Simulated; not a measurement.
Timings for CBrClSi: PBE, CCSD(T) and more

CBrClSi has 4 atoms, and is taken here as neutral and with spin multiplicity 1. A run at the CCSD(T)/def2-TZVPP level (163 basis functions) needed 76 s, on 2 threads of an Arm Neoverse V1. Every run below took under five minutes.

Neighbour distances: Si–Br 2.18 Å, Si–Cl 2.02 Å, Si–C 1.78 Å. Single points, computed with an electronic-structure code. Settings: def2-TZVPP (163 functions). Hardware for each run: 2 threads of an Arm Neoverse V1.

Method     Energy (hartree)  Correlation energy (hartree)  HOMO–LUMO gap (eV)  Wall time  Notes
PBE-D4     −3361.10299       –                             –                   3.0 s
r²SCAN-D4  −3361.76967       –                             –                   7.5 s
B3LYP-D4   −3361.93386       –                             –                   4.7 s
PBE0-D4    −3361.24778       –                             2.52                5.5 s
ωB97M-V    −3361.67320       –                             –                   37 s
CCSD(T)    −3359.39801       −0.76251                      –                   76 s       20 frozen orbitals

On like hardware and at like settings, r²SCAN-D4 took about 2.5 times as long as PBE-D4, ωB97M-V about 12 times and CCSD(T) about 25 times.

The CCSD(T) run was launched with:
    dft run in.yaml --threads 2 --pin off --events-out ev --progress --plain --max-ram 4352MiB

Each time is the wall time of a single run on a shared host, where other jobs can slow it. The times of the program are those of a development build of December 2026. Unless noted, its times include a search for a lower state from other starts. The results hold for the settings shown, and need not be converged.
